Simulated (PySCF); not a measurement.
C4H8OS2 at 2 levels of theory: results, times and hardware

C4H8OS2 (SMILES C=CSCS(C)=O) has 15 atoms, and is taken here as neutral and with spin multiplicity 1. An NMR calculation at the PBE0/pcSseg-1 level (173 basis functions) took 30 s in PySCF, on 1 thread of an Arm Neoverse V1. Every run below took under five minutes.

Neighbour distances: S–O 1.46 Å, C–S 1.75 to 1.87 Å, C–C 1.32 Å, C–H 1.08 to 1.09 Å. NMR calculations with field gradients and fields on a grid, computed with PySCF 2.14.0 (with in-house routines). Settings: density fitting. Hardware for each run: 1 thread of an Arm Neoverse V1.

Method  Basis                        Mean C shielding (ppm)  Mean H shielding (ppm)  HOMO–LUMO gap (eV)  Wall time  Notes
OLYP    aug-cc-pVDZ (241 functions)  110.1                   27.85                   4.46                72 s       also a triplet excitation
PBE0    pcSseg-1 (173 functions)     96.9                    27.76                   6.65                30 s

No cost ratio is given, since the runs differ in settings.

Times are wall-clock times, each measured once on a host shared with other jobs, which makes it rough. The results hold for the settings shown, and need not be converged.
